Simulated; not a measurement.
# B4As3P at 4 levels of theory: results, times and hardware

The system is a crystal of composition B4As3P. A run at the HSE06 level (8 atoms, 6×6×6 k mesh) finished in 4.9 min, on 4 threads of an Intel Xeon at 2.6 GHz (Ice Lake). Every run below took under ten minutes.

Cell: 8 atoms, space group R3m, edges of 11.077 Å, angles of 17.3°, 13.17 Å³ per atom. Single points with forces, stress and bands on a path, computed with an electronic-structure code. Settings: no spin polarisation. Each one ran with 4 threads of an Intel Xeon at 2.6 GHz (Ice Lake).

| Method | Basis | k mesh | Gap (eV) | Pressure (GPa) | Largest force (eV/Å) | Wall time |
| --- | --- | --- | --- | --- | --- | --- |
| PBE | PAW, 420 eV | 8×8×8 | 1.12 | 2.0 | 0.068 | 6.8 s |
| r²SCAN | PAW, 500 eV | 8×8×8 | 1.30 | 0.0 | 0.003 | 12 s |
| HSE06 | PAW, 420 eV | 6×6×6 | 1.88 | −1.1 | 0.023 | 4.9 min |
| PBE0 | PAW, 420 eV | 6×6×6 | 2.56 | −1.3 | 0.025 | 4.9 min |

No ratio to PBE is drawn for r²SCAN, HSE06 or PBE0, since the runs differ in settings.

Starting cell: 8 atoms, space group R3m, edges of 11.129 Å, angles of 17.3°, 13.35 Å³ per atom. Relaxation of cell and atoms, run with an electronic-structure code. Further output: fields on a grid. Settings: plane waves to 500 eV with PAW; an 8×8×8 k mesh; no spin polarisation. r²SCAN took 47 s on 4 threads of an Intel Xeon at 2.6 GHz (Ice Lake). Result: relaxed volume 13.17 Å³/atom, gap 1.30 eV.

The HSE06 run was launched with `dft run input.yaml --threads 4 --pin off --max-ram 6451MiB --backend cpu --events-out ev --progress --plain --runs-dir out`.

Times are wall-clock times, each measured once on a host shared with other jobs, which makes it rough. The times of the program are those of a development build of December 2026. Gaps are read on the k mesh, which can miss the band edges. The results hold for the settings shown, and need not be converged.
